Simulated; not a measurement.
# How long does RPA@PBE take for WBr6?

WBr6 has 7 atoms, and is taken here as neutral and with spin multiplicity 1. A run at the RPA@PBE/def2-SVP level (224 basis functions) took 16 s, on 4 threads of an Arm Neoverse V2, building on an earlier run. Every run below took under a minute.

Neighbour distances: W–Br 2.49 Å. Single points, computed with an electronic-structure code. Settings: no search from other starts; core potential; started from an earlier run. Hardware for each run: 4 threads of an Arm Neoverse V2.

| Method | Basis | Energy (hartree) | Correlation energy (hartree) | HOMO–LUMO gap (eV) | Wall time | Notes |
| --- | --- | --- | --- | --- | --- | --- |
| PBE-D4 | def2-SVP (224 functions) | −15508.14990 | – | 1.40 | 5.5 s |  |
| r²SCAN-D4 | def2-TZVP (328 functions) | −15512.24268 | – | 1.62 | 22 s |  |
| PBE0-D4 | def2-SVP (224 functions) | −15508.59009 | – | 2.92 | 13 s |  |
| PBE-QIDH | def2-TZVP (328 functions) | −15508.49332 | – | – | 49 s | 54 frozen orbitals |
| MP2 | def2-SVP (224 functions) | −15500.93703 | −1.84140 | – | 17 s | 54 frozen orbitals |
| RPA@PBE | def2-SVP (224 functions) | −15501.49399 | −2.51788 | – | 16 s | 54 frozen orbitals |

No ratio to PBE-D4/def2-SVP is drawn for the higher levels, because of different settings or a start from an earlier run.

The RPA@PBE/def2-SVP run was launched with `dft run in.yaml --threads 4 --pin off --events-out ev --progress --plain --max-ram 4787MiB`.

Times are wall-clock times, each measured once on a host shared with other jobs, which makes it rough. The program was a development build of December 2026, and later builds may differ in speed. The results hold for the settings shown, and need not be converged.
